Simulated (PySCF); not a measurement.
# Timings for Ge2H4ClF: RPA@PBE and G₀W₀@PBE0

The system is Ge2H4ClF in a periodic box. A run at the G₀W₀@PBE0 level (8 atoms, 1×1×1 k mesh) finished in 54 s in PySCF, on 2 threads of an Intel Xeon Platinum 8488C (Sapphire Rapids), building on an earlier run. Every run below took under five minutes.

Cell: 8 atoms, edges of 12.000, 13.000 and 14.000 Å, angles of 90°. Single points, computed with PySCF 2.14.0. Settings: Gaussian basis 6-31g* (all-electron); a 1×1×1 k mesh; no spin polarisation; integrals read from an earlier run. Hardware for each run: 2 threads of an Intel Xeon Platinum 8488C (Sapphire Rapids).

| Method | Gap (eV) | Correlation energy (eV/atom) | Wall time | Notes |
| --- | --- | --- | --- | --- |
| RPA@PBE | – | −3.932 | 73 s | 24 frozen bands; time includes a second solve with a finite-size correction |
| G₀W₀@PBE0 | 11.68 | – | 54 s | 24 frozen bands |

No ratio is drawn from the two times, because of a start from an earlier run. The 11.68 eV of G₀W₀@PBE0 is a quasiparticle gap; its starting point has 7.84 eV.

The G₀W₀@PBE0 run was launched with `OMP_NUM_THREADS=2 python -u run.py > log`.

Times are wall-clock times, each measured once on a host shared with other jobs, which makes it rough. Gaps lie between the cell's highest filled and lowest empty level on the k mesh. Results belong to these settings; their convergence is not shown here.
